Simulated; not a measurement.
# How long does PBE0 take for Be10O10?

Be10O10 has 20 atoms, and is taken here with a charge of −1 and with spin multiplicity 2. A run at the PBE0-D4/def2-SVP level (230 basis functions) took 26 s, on 4 threads of an Arm Neoverse V1. Every run below took under a minute.

Neighbour distances: Be–O 1.57 to 1.68 Å, Be–Be 2.07 to 2.10 Å. Single points, run with an electronic-structure code. Settings: unrestricted; no search from other starts. Hardware for each run: 4 threads of an Arm Neoverse V1.
- PBE-D4 (def2-SVP, 230 functions; started from an earlier run): 15 s; energy −899.34837 hartree
- B97M-V (cc-pVDZ, 280 functions): 18 s; energy −901.23690 hartree
- PBE0-D4 (def2-SVP, 230 functions): 26 s; energy −899.36438 hartree
- r²SCAN0-D4 (def2-SVP, 230 functions; started from an earlier run): 47 s; energy −899.83177 hartree

No ratio to PBE-D4/def2-SVP is drawn for B97M-V/cc-pVDZ, PBE0-D4/def2-SVP or r²SCAN0-D4/def2-SVP, because of different settings or a start from an earlier run. The highest filled level lies above zero in at least one run, where the extra charge is then held only by the finite basis.

The PBE0-D4/def2-SVP run was launched with `dft run in.yaml --threads 4 --pin off --events-out ev --progress --plain --max-ram 6963MiB`.

Each time is the wall time of a single run on a host shared with other jobs, which makes it rough. The times of the program are those of a development build of December 2026. Results belong to these settings; their convergence is not shown here.
